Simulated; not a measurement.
Timings for BSiH5: PBE, CCSD(T) and more

BSiH5 has 7 atoms, and is taken here as neutral and with spin multiplicity 5, which need not be its ground state. A run at the CCSD(T)/cc-pVDZ level (57 basis functions) finished in 1.9 s, on 1 thread of an Arm Neoverse V1. Every run below took under a minute.

Neighbour distances: B–Si 2.10 Å, Si–H 1.48 to 1.49 Å, B–H 1.20 Å. Single points, run with an electronic-structure code. Settings: unrestricted. Hardware for each run: 1 thread of an Arm Neoverse V1.

Method   Basis                    Energy (hartree)  Correlation energy (hartree)  Dipole (D)  Wall time  Notes
PBE      cc-pVDZ (57 functions)   −316.69108        –                             –           13 s
revPBE   cc-pVDZ (57 functions)   −316.83280        –                             –           13 s
r²SCAN   cc-pVDZ (57 functions)   −316.84797        –                             0.45        26 s       also forces
HF       cc-pVDZ (57 functions)   −316.06826        –                             –           3.4 s
B3LYP    cc-pVDZ (57 functions)   −316.90862        –                             –           4.3 s
HSE06    cc-pVDZ (57 functions)   −316.71268        –                             –           13 s
PBE0     cc-pVDZ (57 functions)   −316.72140        –                             0.08        5.0 s      also forces
B2PLYP   cc-pVDZ (57 functions)   −316.69661        –                             –           11 s       6 frozen orbitals
MP2      def2-SVP (57 functions)  −316.12283        −0.17078                      –           3.3 s      6 frozen orbitals; also forces
RPA@PBE  cc-pVDZ (57 functions)   −316.44736        −0.41708                      –           15 s       6 frozen orbitals
CCSD(T)  cc-pVDZ (57 functions)   −316.29622        −0.22812                      –           1.9 s      6 frozen orbitals; no search from other starts

No ratio to PBE/cc-pVDZ is drawn for the higher levels, because of different settings or searches for a lower state.

The CCSD(T)/cc-pVDZ run was launched with:
    dft run in.yaml --threads 1 --pin off --events-out ev --progress --plain --max-ram 2393MiB

Times are wall-clock times, each measured once on a host shared with other jobs, which makes it rough. The times of the program are those of a development build of December 2026. Unless noted, its times include a search for a lower state from other starts. The results hold for the settings shown, and need not be converged.
